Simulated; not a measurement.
Timings for Zn16O15Cl: PBE and B3LYP

The system is a supercell of composition Zn16O15Cl. A run at the B3LYP level (32 atoms, 1×1×1 shifted k mesh) took 69 s, on 8 threads of an AMD EPYC 7R13 (Zen 3), building on an earlier run. Every run below took under five minutes.

Cell: 32 atoms, edges of 6.560, 6.560 and 10.588 Å, angles of 90°, 90° and 120°, 12.33 Å³ per atom. Single points with forces, run with an electronic-structure code. Settings: plane waves to 420 eV with PAW (an earlier set); a 1×1×1 shifted k mesh; spin-polarised; total moment held; started from an earlier run. Each run used 8 threads of an AMD EPYC 7R13 (Zen 3).

Method  Gap (eV)  Largest force (eV/Å)  Net moment (μB)  Wall time  Notes
PBE     0.20      0.004                 1.00             4.6 s      also populations, field gradients and analysis of states
B3LYP   1.25      0.141                 1.00             69 s

No ratio is drawn from the two times, since the runs differ in settings. The gap is 1.05 eV wider with B3LYP than with PBE. At one k point in this cell, the results of B3LYP may be off.

The B3LYP run was launched with:
    dft run input.yaml --threads 8 --pin off --max-ram 18841MiB --backend cpu --events-out ev --progress --plain --runs-dir out

Each time is the wall time of a single run on a host shared with other jobs, which makes it rough. The times of the program are those of a development build of December 2026. With spin, its times can include a search for a lower state. Gaps lie between the cell's highest filled and lowest empty level on the k mesh. The 1×1×1 mesh is coarse, and a denser one would cost more. Results belong to these settings; their convergence is not shown here.
